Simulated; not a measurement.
# How long does r²SCAN take for Si2NH5Br?

Si2NH5Br (SMILES N[SiH2][SiH+]Br) has 9 atoms, and is taken here with a charge of +1 and with spin multiplicity 1. A run at the r²SCAN-D4/def2-SVP level (107 basis functions) took 1.0 s, on 2 threads of an Intel Xeon 6975P-C (Granite Rapids).

Neighbour distances include: Si–Br 2.20 Å, Si–Si 2.42 Å, Si–N 1.70 Å, Si–H 1.46 to 1.47 Å. Single points, computed with an electronic-structure code. Each run used 2 threads of an Intel Xeon 6975P-C (Granite Rapids).
- r²SCAN-D4 (def2-SVP, 107 functions; no search from other starts): 1.0 s; energy −3210.02643 hartree, HOMO–LUMO gap 2.09 eV
- HF (STO-3G, 46 functions): 0.16 s; energy −3172.38520 hartree

No ratio is drawn from the two times, since the runs differ in settings.

The r²SCAN-D4/def2-SVP run was launched with `dft run input.yaml --threads 2 --pin off --max-ram 4350MiB --events-out events.jsonl --progress --plain --runs-dir runs`.

Each time is the wall time of a single run on a host shared with other jobs, which makes it rough. The times of the program are those of a development build of December 2026. Unless noted, its times include a search for a lower state from other starts. Results belong to these settings; their convergence is not shown here.
